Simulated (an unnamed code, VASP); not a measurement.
# The cost of calculations on Sn2TeSe

The system is a crystal of composition Sn2TeSe. A run at the HSE06 level (4 atoms, 4×4×2 k mesh) took 67 min in VASP, with 1 MPI rank on an Intel Xeon Platinum 8259CL (Cascade Lake).

Cell: 4 atoms, space group P4/mmm, edges of 4.381, 4.381 and 6.226 Å, angles of 90°, 29.87 Å³ per atom. Single points with forces and stress, run with VASP 6.6.1. Settings: plane waves to 520 eV with PAW (Se, Sn_d, Te); no spin polarisation.

| Method | k mesh | Gap (eV) | Pressure (GPa) | Wall time | Hardware |
| --- | --- | --- | --- | --- | --- |
| PBE | 6×6×4 | 0.09 | 0.9 | 62 s | 1 MPI rank, AMD EPYC (Zen 5) |
| r²SCAN | 6×6×4 | 0.16 | 0.0 | 3.7 min | 1 MPI rank, AMD EPYC (Zen 5) |
| HSE06 | 4×4×2 | 0.21 | −0.2 | 67 min | 1 MPI rank, Intel Xeon Platinum 8259CL (Cascade Lake) |

At the same numerical settings on the same kind of machine, r²SCAN took about 3.6 times as long as PBE. No ratio to PBE is drawn for HSE06, since the runs differ in hardware and settings. The gap is 0.07 eV wider with r²SCAN than with PBE. The times of r²SCAN and HSE06 include a first step with PBE, which took 50 s and 54 s.

The cell is the same as above. Single points with forces and stress, computed with the unnamed code. Settings: no spin polarisation.

| Method | Basis | k mesh | Gap (eV) | Pressure (GPa) | Notes |
| --- | --- | --- | --- | --- | --- |
| PBE | PAW, 420 eV | 4×4×4 | 0.11 | 0.7 |  |
| r²SCAN | PAW, 500 eV | 6×6×4 | none | 0.0 | also bands on a path |
| HSE06 | PAW, 420 eV | 4×4×2 | 0.21 | −0.1 |  |

No ratio to PBE is drawn for r²SCAN or HSE06, since the runs differ in hardware or settings.

Starting cell: 4 atoms, space group P4/mmm, edges of 4.409, 4.409 and 6.268 Å, angles of 90°, 30.45 Å³ per atom. Relaxation of cell and atoms, run with VASP 6.6.1. Settings: plane waves to 600 eV with PAW (Se, Sn_d, Te); a 6×6×4 k mesh; no spin polarisation. r²SCAN took 22 min with 1 MPI rank on an Intel Xeon Platinum 8259CL (Cascade Lake). Result: relaxed volume 29.88 Å³/atom, gap 0.16 eV.

The time of r²SCAN includes a first step with PBE, which took 99 s.

Each step of the HSE06 (VASP) run was launched with `mpirun -np 1 vasp_std > vasp.out`.

Times are wall-clock times, each measured once on a host shared with other jobs, which makes it rough. The unnamed code was a development build of December 2026. Gaps are read on the k mesh, which can miss the band edges. The results hold for the settings shown, and need not be converged.
